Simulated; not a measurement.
How long does CCSD(T) take for C2H6GeOSi?

C2H6GeOSi (SMILES O[SiH2]C#[C][GeH3]) has 11 atoms, and is taken here as neutral and with spin multiplicity 1. A run at the CCSD(T)/def2-TZVPP level (267 basis functions) needed 2.5 min, on 4 threads of an Intel Xeon at 2.8 GHz. Every run below took under five minutes.

Neighbour distances include: Ge–C 1.90 Å, Si–O 1.64 Å, Si–C 1.83 Å, C–C 1.21 Å. Single points, run with an electronic-structure code. Each one ran with 4 threads of an Intel Xeon at 2.8 GHz.

Method     Basis                       Energy (hartree)  Correlation energy (hartree)  HOMO–LUMO gap (eV)  Dipole (D)  Wall time  Notes
LDA        def2-TZVPP (267 functions)  −2515.98592       –                             5.08                –           1.2 s
revPBE-D4  def2-TZVPP (267 functions)  −2521.35203       –                             5.22                –           1.7 s
B97M-V     def2-TZVPP (267 functions)  −2521.12212       –                             5.65                –           6.5 s
r²SCAN-D4  def2-TZVPP (267 functions)  −2521.48191       –                             5.67                1.74        3.8 s      also forces
BHLYP-D4   def2-TZVPP (267 functions)  −2521.50985       –                             9.28                –           3.2 s
HSE06-D4   def2-TZVPP (267 functions)  −2521.02551       –                             6.49                –           3.2 s
PBE0-D4    def2-TZVPP (267 functions)  −2521.04019       –                             7.26                –           2.9 s
B2PLYP     def2-TZVPP (267 functions)  −2520.99876       –                             –                   –           5.5 s      17 frozen orbitals
MP2        def2-QZVPP (510 functions)  −2519.75970       −1.23043                      –                   –           21 s       17 frozen orbitals
RPA@PBE    def2-TZVPP (267 functions)  −2519.88836       −1.49337                      –                   –           4.3 s      17 frozen orbitals
CCSD(T)    def2-TZVPP (267 functions)  −2519.46277       −0.99166                      –                   –           2.5 min    17 frozen orbitals

At the same numerical settings on the same kind of machine, B2PLYP/def2-TZVPP took about 4.6 times as long as LDA/def2-TZVPP, RPA@PBE/def2-TZVPP about 3.6 times and CCSD(T)/def2-TZVPP about 130 times. No ratio to LDA/def2-TZVPP is drawn for r²SCAN-D4/def2-TZVPP or MP2/def2-QZVPP, since the runs differ in settings.

The CCSD(T)/def2-TZVPP run was launched with:
    dft run in.yaml --threads 4 --pin off --events-out ev --progress --plain --max-ram 10444MiB

Times are wall-clock times, each measured once on a shared host, where other jobs can slow it. The program was a development build of December 2026, and later builds may differ in speed. Unless noted, its times include a search for a lower state from other starts. The results hold for the settings shown, and need not be converged.
